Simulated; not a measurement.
# How long does r²SCAN take for AlGeNH5F?

AlGeNH5F (SMILES [NH2][AlH2-][GeH+][F]) has 9 atoms, and is taken here as neutral and with spin multiplicity 1. A run at the r²SCAN-D4/def2-SVP level (103 basis functions) needed 2.1 s, on 2 threads of an Arm Neoverse V1. Every run below took under ten seconds.

Neighbour distances include: Al–Ge 2.65 Å, Ge–F 1.82 Å, Al–N 1.81 Å, Ge–H 1.64 Å. Single points, computed with an electronic-structure code. Hardware for each run: 2 threads of an Arm Neoverse V1.

| Method | Basis | Energy (hartree) | Wall time | Notes |
| --- | --- | --- | --- | --- |
| r²SCAN-D4 | def2-SVP (103 functions) | −2476.50896 | 2.1 s | no search from other starts |
| HF | STO-3G (42 functions) | −2445.44099 | 0.20 s |  |

No ratio is drawn from the two times, since the runs differ in settings.

The r²SCAN-D4/def2-SVP run was launched with `dft run input.yaml --threads 2 --pin off --max-ram 4350MiB --events-out events.jsonl --progress --plain --runs-dir runs`.

Each time is the wall time of a single run on a host shared with other jobs, which makes it rough. The times of the program are those of a development build of December 2026. Unless noted, its times include a search for a lower state from other starts. Results belong to these settings; their convergence is not shown here.
